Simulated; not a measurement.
# Timings for CH9NOSi: PBE, CCSD(T) and more

CH9NOSi has 13 atoms, and is taken here as neutral and with spin multiplicity 1. A run at the CCSD(T)/def2-TZVPP level (261 basis functions) took 3.1 min, on 4 threads of an Intel Xeon at 2.5 GHz.

Neighbour distances include: Si–O 1.65 Å, Si–N 1.71 Å, Si–H 1.48 to 1.49 Å, O–H 0.96 Å. No bond of normal length joins SiNH5O and CH4, which come within 2.92 Å. The geometry need not be a minimum. Single points, run with an electronic-structure code. Hardware for each run: 4 threads of an Intel Xeon at 2.5 GHz.

| Method | Basis | Energy (hartree) | Correlation energy (hartree) | HOMO–LUMO gap (eV) | Wall time | Notes |
| --- | --- | --- | --- | --- | --- | --- |
| BLYP-D4 | def2-TZVPP (261 functions) | −463.09849 | – | – | 4.7 s |  |
| PBE-D4 | def2-TZVPP (261 functions) | −462.78813 | – | – | 4.7 s |  |
| B97M-V | def2-TZVPP (261 functions) | −463.04665 | – | – | 13 s |  |
| r²SCAN-D4 | def2-TZVPP (261 functions) | −463.03080 | – | – | 6.5 s |  |
| HF | STO-3G (33 functions) | −455.83505 | – | – | 0.25 s |  |
| B3LYP-D4 | def2-TZVPP (261 functions) | −463.19981 | – | – | 4.4 s |  |
| PBE0-D4 | def2-TZVPP (261 functions) | −462.83396 | – | 8.24 | 6.0 s |  |
| ωB97M-V | def2-TZVPP (261 functions) | −463.04569 | – | – | 12 s |  |
| PBE-QIDH | def2-TZVPP (261 functions) | −462.72712 | – | – | 9.5 s | 8 frozen orbitals |
| MP2 | def2-QZVPP (511 functions) | −462.38717 | −0.84380 | – | 40 s | 8 frozen orbitals |
| RPA@PBE | def2-TZVPP (261 functions) | −462.79518 | −1.31758 | – | 11 s | 8 frozen orbitals |
| CCSD(T) | def2-TZVPP (261 functions) | −462.38405 | −0.85927 | – | 3.1 min | 8 frozen orbitals |

With matching settings and hardware, PBE-QIDH/def2-TZVPP took about 2.0 times as long as PBE-D4/def2-TZVPP, RPA@PBE/def2-TZVPP about 2.2 times and CCSD(T)/def2-TZVPP about 39 times. No ratio to PBE-D4/def2-TZVPP is drawn for MP2/def2-QZVPP, since the runs differ in settings.

The CCSD(T)/def2-TZVPP run was launched with `dft run in.yaml --threads 4 --pin off --events-out ev --progress --plain --max-ram 9574MiB`.

Each time is the wall time of a single run on a host shared with other jobs, which makes it rough. The times of the program are those of a development build of December 2026. Unless noted, its times include a search for a lower state from other starts. Results belong to these settings; their convergence is not shown here.
